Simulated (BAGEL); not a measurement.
# C3H4P: results and run times by method

C3H4P (SMILES C#CC[PH-]) has 8 atoms, and is taken here with a charge of −1 and with spin multiplicity 1. A run at the B3LYP/6-311+G** level (120 basis functions) finished in 11 s in BAGEL, on 1 thread of an Arm Neoverse V1. Every run below took under a minute.

Neighbour distances: C–P 1.90 Å, C–C 1.20 to 1.43 Å, P–H 1.37 Å, C–H 1.05 to 1.10 Å. Single points, computed with BAGEL 1.2.2. Settings: 6-311+G** (120 functions); density fitting with qzvpp-jkfit. Hardware for each run: 1 thread of an Arm Neoverse V1.
- HF: 1.7 s; energy −456.60956 hartree, HOMO–LUMO gap 5.77 eV
- B3LYP: 11 s; energy −458.06517 hartree, HOMO–LUMO gap 2.31 eV
- PBE0: 11 s; energy −457.75936 hartree, HOMO–LUMO gap 2.71 eV

No ratio to HF is drawn for B3LYP or PBE0, because of a very short run. The highest filled level lies above zero in at least one run, where the extra charge is then held only by the finite basis.

The B3LYP run was launched with `BAGEL_NUM_THREADS=1 BAGEL dft.json > dft.out`.

Each time is the wall time of a single run on a shared host, where other jobs can slow it. Results belong to these settings; their convergence is not shown here.
